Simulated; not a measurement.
# C4H2ClFO at 3 levels of theory: results, times and hardware

C4H2ClFO (SMILES Fc1ccoc1Cl) has 9 atoms, and is taken here as neutral and with spin multiplicity 1. A run at the CCSD(T)/def2-SVP level (112 basis functions) needed 31 s, on 2 threads of an Intel Xeon at 2.5 GHz (Skylake/Cascade Lake). Every run below took under a minute.

Neighbour distances include: C–Cl 1.70 Å, C–F 1.33 Å, C–O 1.36 to 1.37 Å, C–C 1.37 to 1.43 Å. Single points, run with an electronic-structure code. Hardware for each run: 2 threads of an Intel Xeon at 2.5 GHz (Skylake/Cascade Lake).

| Method | Basis | Energy (hartree) | Correlation energy (hartree) | Wall time | Notes |
| --- | --- | --- | --- | --- | --- |
| MP2 | def2-TZVPP (256 functions) | −787.80802 | −1.29001 | 24 s | 11 frozen orbitals |
| CCSD(T) | def2-SVP (112 functions) | −787.05309 | −1.08160 | 31 s | 11 frozen orbitals |

No cost ratio is given, since the runs differ in settings.

Another geometry was used too. Neighbour distances include: C–Cl 1.70 Å, C–F 1.33 Å, C–O 1.34 to 1.35 Å, C–C 1.36 to 1.42 Å. Single point, computed with an electronic-structure code. Settings: def2-SVP (112 functions); no search from other starts. r²SCAN-D4 took 3.6 s on 2 threads of an Intel Xeon at 2.5 GHz (Skylake/Cascade Lake). Result: energy −788.26174 hartree, HOMO–LUMO gap 4.88 eV.

The CCSD(T)/def2-SVP run was launched with `dft run input.yaml --threads 2 --pin off --max-ram 5220MiB --events-out events.jsonl --progress --plain --runs-dir runs`.

Each time is the wall time of a single run on a host shared with other jobs, which makes it rough. The program was a development build of December 2026, and later builds may differ in speed. Unless noted, its times include a search for a lower state from other starts. The results hold for the settings shown, and need not be converged.
